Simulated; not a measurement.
# Timings for C7H18BNO: PBE, PBE0 and more

C7H18BNO has 28 atoms, and is taken here as neutral and with spin multiplicity 3, which need not be its ground state. A run at the PBE0-D4/def2-TZVP level (418 basis functions) needed 69 s, on 4 threads of an Intel Xeon Platinum 8259CL (Cascade Lake). Every run below took under five minutes.

Neighbour distances include: C–O 1.40 Å, B–O 1.47 Å, C–N 1.47 to 1.49 Å, B–N 1.76 Å. Single points, computed with an electronic-structure code. Settings: def2-TZVP (418 functions); unrestricted; no search from other starts. Each run used 4 threads of an Intel Xeon Platinum 8259CL (Cascade Lake).
- PBE-D4 (started from an earlier run): 20 s; energy −431.85160 hartree
- r²SCAN-D4 (started from an earlier run): 57 s; energy −432.14646 hartree
- PBE0-D4: 69 s; energy −431.88818 hartree

No ratio to PBE-D4 is drawn for r²SCAN-D4 or PBE0-D4, because of different settings or a start from an earlier run.

The PBE0-D4 run was launched with `dft run in.yaml --threads 4 --pin off --events-out ev --progress --plain --max-ram 6963MiB`.

Each time is the wall time of a single run on a host shared with other jobs, which makes it rough. The times of the program are those of a development build of December 2026. The results hold for the settings shown, and need not be converged.
